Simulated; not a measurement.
The cost of calculations on LaPtSi3

The system is a crystal of composition LaPtSi3. A relaxation of cell and atoms at the r²SCAN level (5 atoms, 12×12×12 k mesh) took 3.6 min, on 2 threads of an Arm Neoverse V2. Every run below took under five minutes.

Starting cell: 5 atoms, space group I4mm, edges of 5.741 Å, angles of 135.2°, 135.2° and 65.3°, 18.54 Å³ per atom. Relaxations of cell and atoms, run with an electronic-structure code. Settings: a 12×12×12 k mesh; no spin polarisation. Hardware for each run: 2 threads of an Arm Neoverse V2.

Method      Basis        Relaxed volume (Å³/atom)  Gap (eV)  Wall time
LDA         PAW, 420 eV  17.66                     none      2.0 min
PBE-D3(BJ)  PAW, 420 eV  17.88                     none      2.4 min
r²SCAN      PAW, 500 eV  18.38                     none      3.6 min

No ratio to PBE-D3(BJ) is drawn for r²SCAN, since the runs differ in settings.

The r²SCAN run was launched with:
    dft run input.yaml --threads 2 --pin off --max-ram 5120MiB --backend cpu --events-out ev --progress --plain --runs-dir out

Each time is the wall time of a single run on a shared host, where other jobs can slow it. The times of the program are those of a development build of December 2026. The results hold for the settings shown, and need not be converged.
